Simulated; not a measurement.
# What BLYP and CCSD(T) cost for InAlNH5O

InAlNH5O (SMILES [NH2][InH][AlH][OH]) has 9 atoms, and is taken here as neutral and with spin multiplicity 1. A run at the CCSD(T)/def2-TZVPP level (224 basis functions) finished in 2.2 min, on 4 threads of an Arm Neoverse V1. Every run below took under five minutes.

Neighbour distances include: In–Al 2.66 Å, In–N 2.02 Å, Al–O 1.70 Å, In–H 1.73 Å. Single points, computed with an electronic-structure code. Settings: core potential. Each run used 4 threads of an Arm Neoverse V1.

| Method | Basis | Energy (hartree) | Correlation energy (hartree) | HOMO–LUMO gap (eV) | Dipole (D) | Wall time | Notes |
| --- | --- | --- | --- | --- | --- | --- | --- |
| BLYP-D4 | def2-TZVPP (224 functions) | −565.61063 | – | 2.89 | – | 2.3 s |  |
| revPBE-D4 | def2-TZVPP (224 functions) | −565.63881 | – | 2.91 | – | 1.9 s |  |
| B97M-V | def2-TZVPP (224 functions) | −565.58437 | – | 3.16 | – | 8.0 s |  |
| r²SCAN-D4 | def2-TZVPP (224 functions) | −565.64723 | – | 3.24 | 1.49 | 4.4 s | also forces |
| HSE06-D4 | def2-TZVPP (224 functions) | −565.39837 | – | 4.01 | – | 3.2 s |  |
| PBE0-D4 | def2-TZVPP (224 functions) | −565.41269 | – | 4.77 | – | 2.9 s |  |
| r²SCAN0-D4 | def2-TZVPP (224 functions) | −565.58813 | – | 5.00 | – | 4.9 s |  |
| B2PLYP | def2-TZVPP (224 functions) | −565.24829 | – | – | – | 5.5 s | 11 frozen orbitals |
| MP2 | def2-QZVPP (416 functions) | −564.55086 | −1.06102 | – | – | 17 s | 11 frozen orbitals |
| RPA@PBE | def2-TZVPP (224 functions) | −564.70628 | −1.29318 | – | – | 7.5 s | 11 frozen orbitals |
| CCSD(T) | def2-TZVPP (224 functions) | −564.35291 | −0.87841 | – | – | 2.2 min | 11 frozen orbitals |

At the same numerical settings on the same kind of machine, B2PLYP/def2-TZVPP took about 2.4 times as long as BLYP-D4/def2-TZVPP, RPA@PBE/def2-TZVPP about 3.3 times and CCSD(T)/def2-TZVPP about 59 times. No ratio to BLYP-D4/def2-TZVPP is drawn for r²SCAN-D4/def2-TZVPP or MP2/def2-QZVPP, since the runs differ in settings.

The CCSD(T)/def2-TZVPP run was launched with `dft run in.yaml --threads 4 --pin off --events-out ev --progress --plain --max-ram 10444MiB`.

Times are wall-clock times, each measured once on a host shared with other jobs, which makes it rough. The program was a development build of December 2026, and later builds may differ in speed. Unless noted, its times include a search for a lower state from other starts. Results belong to these settings; their convergence is not shown here.
